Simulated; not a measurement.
# CH4BBrO: results and run times by method

CH4BBrO (SMILES OBCBr) has 8 atoms, and is taken here as neutral and with spin multiplicity 1. A run at the CCSD(T)/def2-TZVPP level (197 basis functions) finished in 84 s, on 2 threads of an AMD EPYC 7R13 (Zen 3).

Neighbour distances include: C–Br 1.96 Å, B–O 1.35 Å, B–C 1.57 Å, O–H 0.96 Å. Single points, computed with an electronic-structure code. Each one ran with 2 threads of an AMD EPYC 7R13 (Zen 3).

| Method | Basis | Energy (hartree) | Correlation energy (hartree) | HOMO–LUMO gap (eV) | Dipole (D) | Wall time | Notes |
| --- | --- | --- | --- | --- | --- | --- | --- |
| LDA | def2-TZVPP (197 functions) | −2710.08769 | – | 4.59 | – | 1.1 s |  |
| BLYP-D4 | def2-TZVPP (197 functions) | −2714.84053 | – | 4.67 | – | 2.0 s |  |
| B97M-V | def2-TZVPP (197 functions) | −2714.37712 | – | 5.41 | – | 8.5 s |  |
| r²SCAN-D4 | def2-TZVPP (197 functions) | −2714.75790 | – | 5.27 | 2.12 | 4.0 s | also forces |
| CAM-B3LYP-D4 | def2-TZVPP (197 functions) | −2714.91858 | – | 9.39 | – | 3.4 s |  |
| HSE06-D4 | def2-TZVPP (197 functions) | −2714.38889 | – | 6.19 | – | 3.2 s |  |
| PBE0-D4 | def2-TZVPP (197 functions) | −2714.39235 | – | 6.97 | – | 2.9 s |  |
| PBE-QIDH | def2-TZVPP (197 functions) | −2714.06054 | – | – | – | 5.5 s | 12 frozen orbitals |
| MP2 | def2-QZVPP (380 functions) | −2713.47335 | −1.14343 | – | – | 18 s | 12 frozen orbitals |
| RPA@PBE | def2-TZVPP (197 functions) | −2713.47173 | −1.24389 | – | – | 4.1 s | 12 frozen orbitals |
| CCSD(T) | def2-TZVPP (197 functions) | −2713.11885 | −0.84492 | – | – | 84 s | 12 frozen orbitals |

On like hardware and at like settings, PBE-QIDH/def2-TZVPP took about 5.0 times as long as LDA/def2-TZVPP, RPA@PBE/def2-TZVPP about 3.7 times and CCSD(T)/def2-TZVPP about 76 times. No ratio to LDA/def2-TZVPP is drawn for r²SCAN-D4/def2-TZVPP or MP2/def2-QZVPP, since the runs differ in settings.

Neighbour distances at the start include: C–Br 1.98 Å, B–O 1.36 Å, B–C 1.58 Å, O–H 0.97 Å. Geometry optimisations, computed with an electronic-structure code.

| Method | Basis | Energy (hartree) | Dipole (D) | Wall time | Hardware |
| --- | --- | --- | --- | --- | --- |
| r²SCAN-D4 | def2-SVP (94 functions) | −2714.28615 | 2.16 | 46 s | 1 thread, Arm Neoverse V1 |
| PBE0-D4 | def2-TZVP (165 functions) | −2714.38997 | 2.13 | 26 s | 2 threads, AMD EPYC 7R13 (Zen 3) |

No ratio is drawn from the two times, since the runs differ in hardware and settings.

The CCSD(T)/def2-TZVPP run was launched with `dft run in.yaml --threads 2 --pin off --events-out ev --progress --plain --max-ram 4352MiB`.

Each time is the wall time of a single run on a host shared with other jobs, which makes it rough. The program was a development build of December 2026, and later builds may differ in speed. Unless noted, its times include a search for a lower state from other starts. The results hold for the settings shown, and need not be converged.
